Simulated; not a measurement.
# CH3AlZn: results and run times by method

CH3AlZn has 6 atoms, and is taken here with a charge of +1 and with spin multiplicity 2. A run at the CCSD(T)/def2-TZVPP level (179 basis functions) took 2.9 min, on 2 threads of an Arm Neoverse V1. Every run below took under five minutes.

Neighbour distances include: Zn–Al 2.46 Å, Zn–C 2.25 Å, Al–C 1.89 Å, Al–H 1.59 Å. Single points, run with an electronic-structure code. Settings: unrestricted. Each run used 2 threads of an Arm Neoverse V1.

| Method | Basis | Energy (hartree) | Correlation energy (hartree) | Wall time | Notes |
| --- | --- | --- | --- | --- | --- |
| PBE-D4 | def2-TZVPP (179 functions) | −2060.95042 | – | 4.3 s |  |
| r²SCAN-D4 | def2-TZVPP (179 functions) | −2061.33686 | – | 12 s |  |
| B3LYP-D4 | def2-TZVPP (179 functions) | −2061.48616 | – | 8.0 s |  |
| PBE0-D4 | def2-TZVPP (179 functions) | −2060.99158 | – | 9.0 s |  |
| ωB97M-V | def2-TZVPP (179 functions) | −2061.25949 | – | 23 s |  |
| B2PLYP | def2-TZVPP (179 functions) | −2060.96555 | – | 23 s | 15 frozen orbitals |
| MP2 | def2-QZVPP (317 functions) | −2059.82754 | −0.74830 | 94 s | 15 frozen orbitals |
| CCSD(T) | def2-TZVPP (179 functions) | −2059.74676 | −0.71726 | 2.9 min | 15 frozen orbitals |

No ratio to PBE-D4/def2-TZVPP is drawn for the higher levels, because of different settings or searches for a lower state. ⟨S²⟩ of the unrestricted determinant reaches 1.02, against 0.75 for a pure spin state. The T1 diagnostic reaches 0.050, so coupled cluster is less dependable here than usual.

The CCSD(T)/def2-TZVPP run was launched with `dft run in.yaml --threads 2 --pin off --events-out ev --progress --plain --max-ram 4352MiB`.

Times are wall-clock times, each measured once on a shared host, where other jobs can slow it. The program was a development build of December 2026, and later builds may differ in speed. Unless noted, its times include a search for a lower state from other starts. The results hold for the settings shown, and need not be converged.
